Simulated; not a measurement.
# The cost of calculations on BSiHClF2

BSiHClF2 (SMILES F[SiH](F)[B+]Cl) has 6 atoms, and is taken here with a charge of +1 and with spin multiplicity 1. A run at the r²SCAN-D4/def2-SVP level (83 basis functions) finished in 1.4 s, on 1 thread of an Intel Xeon 6975P-C (Granite Rapids).

Neighbour distances: Si–F 1.58 Å, B–Cl 1.52 Å, B–Si 2.08 Å, Si–H 1.44 Å. Single points, computed with an electronic-structure code. Hardware for each run: 1 thread of an Intel Xeon 6975P-C (Granite Rapids).

| Method | Basis | Energy (hartree) | HOMO–LUMO gap (eV) | Wall time | Notes |
| --- | --- | --- | --- | --- | --- |
| r²SCAN-D4 | def2-SVP (83 functions) | −974.04587 | 4.76 | 1.4 s | no search from other starts |
| HF | STO-3G (34 functions) | −960.98316 | – | 0.14 s |  |

No cost ratio is given, since the runs differ in settings.

The r²SCAN-D4/def2-SVP run was launched with `dft run input.yaml --threads 1 --pin off --max-ram 2610MiB --events-out events.jsonl --progress --plain --runs-dir runs`.

Times are wall-clock times, each measured once on a host shared with other jobs, which makes it rough. The program was a development build of December 2026, and later builds may differ in speed. Unless noted, its times include a search for a lower state from other starts. Results belong to these settings; their convergence is not shown here.
